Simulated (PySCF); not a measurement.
# Timings for C3H7FLi: BLYP and ωB97X

C3H7FLi has 12 atoms, and is taken here with a charge of +1 and with spin multiplicity 1. A run at the ωB97X-D3(BJ)/def2-TZVP level (180 basis functions) needed 13 s in PySCF, on 1 thread of an Arm Neoverse N1. Every run below took under a minute.

Neighbour distances: C–F 1.49 Å, C–C 1.50 Å, Li–F 1.70 Å, C–H 1.10 Å. Single points, computed with PySCF 2.14.0 (with in-house routines). Settings: def2-TZVP (180 functions); density fitting. Hardware for each run: 1 thread of an Arm Neoverse N1.

| Method | Energy (hartree) | HOMO–LUMO gap (eV) | Wall time |
| --- | --- | --- | --- |
| BLYP-D3(BJ) | −225.73973 | 6.40 | 19 s |
| ωB97X-D3(BJ) | −225.89217 | 12.49 | 13 s |

On like hardware and at like settings, ωB97X-D3(BJ) took about 0.66 times as long as BLYP-D3(BJ). A ratio under one can come from fewer iterations or a quieter host.

Each time is the wall time of a single run on a shared host, where other jobs can slow it. The results hold for the settings shown, and need not be converged.
